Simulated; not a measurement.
# How long does r²SCAN take for C4H6BBr?

C4H6BBr (SMILES [CH2+][C-]1[BH2-][Br+][CH+][CH-]1) has 12 atoms, and is taken here as neutral and with spin multiplicity 1. A run at the r²SCAN-D4/def2-SVP level (132 basis functions) finished in 1.6 s, on 2 threads of an Intel Xeon 6975P-C (Granite Rapids). Every run below took under ten seconds.

Neighbour distances include: C–Br 1.91 Å, B–Br 2.25 Å, C–C 1.33 to 1.45 Å, B–C 1.60 Å. Single points, computed with an electronic-structure code. Each run used 2 threads of an Intel Xeon 6975P-C (Granite Rapids).
- r²SCAN-D4 (def2-SVP, 132 functions; no search from other starts): 1.6 s; energy −2754.40704 hartree, HOMO–LUMO gap 3.80 eV
- HF (STO-3G, 49 functions): 0.28 s; energy −2722.07539 hartree

No ratio is drawn from the two times, since the runs differ in settings.

The r²SCAN-D4/def2-SVP run was launched with `dft run input.yaml --threads 2 --pin off --max-ram 5220MiB --events-out events.jsonl --progress --plain --runs-dir runs`.

Times are wall-clock times, each measured once on a host shared with other jobs, which makes it rough. The times of the program are those of a development build of December 2026. Unless noted, its times include a search for a lower state from other starts. The results hold for the settings shown, and need not be converged.
